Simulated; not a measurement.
# How long does CCSD(T) take for WO3?

WO3 has 4 atoms, and is taken here as neutral and with spin multiplicity 1. A run at the CCSD(T)/def2-TZVPP level (149 basis functions) took 40 s, on 4 threads of an Arm Neoverse V2, building on an earlier run.

Neighbour distances: W–O 1.67 to 1.75 Å, O–O 1.27 Å. Single points, computed with an electronic-structure code. Settings: no search from other starts; core potential; started from an earlier run. Each run used 4 threads of an Arm Neoverse V2.

| Method | Basis | Energy (hartree) | Correlation energy (hartree) | HOMO–LUMO gap (eV) | Dipole (D) | Wall time | Notes |
| --- | --- | --- | --- | --- | --- | --- | --- |
| PBE-D4 | def2-TZVP (133 functions) | −292.59217 | – | 1.17 | 3.39 | 0.95 s | also forces |
| r²SCAN-D4 | def2-TZVP (133 functions) | −292.67480 | – | 1.43 | – | 1.8 s |  |
| BHLYP-D4 | def2-TZVP (133 functions) | −292.44661 | – | 4.95 | – | 1.2 s |  |
| PBE0-D4 | def2-TZVP (133 functions) | −292.48033 | – | 3.06 | – | 0.75 s |  |
| ωB97X-V | def2-TZVP (133 functions) | −292.58864 | – | 7.44 | – | 2.8 s |  |
| CCSD(T) | def2-TZVPP (149 functions) | −292.10411 | −1.24658 | – | – | 40 s | 3 frozen orbitals |

No ratio to PBE-D4/def2-TZVP is drawn for the higher levels, since the runs differ in settings. The T1 diagnostic reaches 0.051, so coupled cluster is less dependable here than usual.

The CCSD(T)/def2-TZVPP run was launched with `dft run in.yaml --threads 4 --pin off --events-out ev --progress --plain --max-ram 3916MiB`.

Each time is the wall time of a single run on a host shared with other jobs, which makes it rough. The program was a development build of December 2026, and later builds may differ in speed. Results belong to these settings; their convergence is not shown here.
